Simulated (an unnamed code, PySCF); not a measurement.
# Timings for C5H11PSi: r²SCAN, CCSD(T) and more

C5H11PSi (SMILES C[SiH2]P1CC=CC1) has 18 atoms, and is taken here as neutral and with spin multiplicity 1. A run at the CCSD(T)/def2-SVP level (161 basis functions) finished in 44 s in the unnamed code, on 4 threads of an Arm Neoverse V1.

Neighbour distances include: Si–P 2.27 Å, C–P 1.90 Å, Si–C 1.88 Å, C–C 1.34 to 1.50 Å. Single points, computed with the unnamed code. Hardware for each run: 4 threads of an Arm Neoverse V1.
- MP2 (def2-TZVPP, 393 functions; 15 frozen orbitals): 15 s; energy −826.61738 hartree, correlation energy −1.11828 hartree
- CCSD(T) (def2-SVP, 161 functions; 15 frozen orbitals): 44 s; energy −826.09521 hartree, correlation energy −1.02987 hartree

No cost ratio is given, since the runs differ in settings.

Another geometry was used too. Neighbour distances include: Si–P 2.25 Å, C–P 1.87 Å, Si–C 1.90 Å, C–C 1.32 to 1.50 Å. NMR calculation with field gradients, computed with PySCF 2.14.0 (with in-house routines). Settings: pcSseg-1 (188 functions); density fitting; PBE0. Result: mean C shielding 119.8 ppm, mean H shielding 28.83 ppm, HOMO–LUMO gap 6.83 eV.

Another geometry was used too. Neighbour distances include: Si–P 2.25 Å, C–P 1.87 Å, Si–C 1.91 Å, C–C 1.32 to 1.50 Å. Single point, run with the unnamed code. Settings: def2-SVP (161 functions); no search from other starts. r²SCAN-D4 took 2.8 s on 4 threads of an Arm Neoverse V1. Result: energy −827.47757 hartree.

The CCSD(T)/def2-SVP run was launched with `dft run input.yaml --threads 4 --pin off --max-ram 7830MiB --events-out events.jsonl --progress --plain --runs-dir runs`.

Times are wall-clock times, each measured once on a host shared with other jobs, which makes it rough. The unnamed code was a development build of December 2026, and later builds may differ in speed. Unless noted, its times include a search for a lower state from other starts. The results hold for the settings shown, and need not be converged.
